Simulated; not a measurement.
# What PBE and CCSDT(Q) cost for GaAsH4

GaAsH4 has 6 atoms, and is taken here with a charge of +1 and with spin multiplicity 4, which need not be its ground state. A run at the CCSDT(Q)/cc-pVDZ level (74 basis functions) needed 85 s, on 1 thread of an Intel Xeon Platinum 8259CL (Cascade Lake).

Neighbour distances: Ga–As 2.43 Å, As–H 1.68 Å, Ga–H 1.57 Å. Single points, run with an electronic-structure code. Settings: cc-pVDZ (74 functions). Each one ran with 1 thread of an Intel Xeon Platinum 8259CL (Cascade Lake).

| Method | Energy (hartree) | Correlation energy (hartree) | Wall time | Notes |
| --- | --- | --- | --- | --- |
| LDA | −4156.21569 | – | 9.0 s | unrestricted |
| PBE | −4161.95408 | – | 6.5 s | unrestricted |
| r²SCAN | −4162.56717 | – | 20 s | unrestricted |
| HF | −4159.27968 | – | 4.5 s | unrestricted |
| B3LYP | −4162.68389 | – | 7.0 s | unrestricted |
| PBE0 | −4162.06098 | – | 7.0 s | unrestricted |
| ωB97M-V | −4162.33446 | – | 23 s | unrestricted |
| B2PLYP | −4161.73794 | – | 8.5 s | 28 frozen orbitals; unrestricted |
| MP2 | −4159.42140 | −0.15477 | 7.0 s | 28 frozen orbitals; restricted open-shell |
| RPA@PBE | −4159.56360 | −0.33257 | 14 s | 28 frozen orbitals; unrestricted |
| CCSD(T) | −4159.46681 | −0.18714 | 16 s | 28 frozen orbitals; unrestricted |
| CCSDT(Q) | −4159.46834 | −0.18865 | 85 s | 28 frozen orbitals; unrestricted |

No ratio to PBE is drawn for the higher levels, because of different settings or searches for a lower state. CCSDT(Q) lies 1.53 millihartree below CCSD(T).

The CCSDT(Q) run was launched with `dft run in.yaml --threads 1 --pin off --events-out ev --progress --plain --max-ram 2393MiB`.

Times are wall-clock times, each measured once on a shared host, where other jobs can slow it. The program was a development build of December 2026, and later builds may differ in speed. Unless noted, its times include a search for a lower state from other starts. Results belong to these settings; their convergence is not shown here.
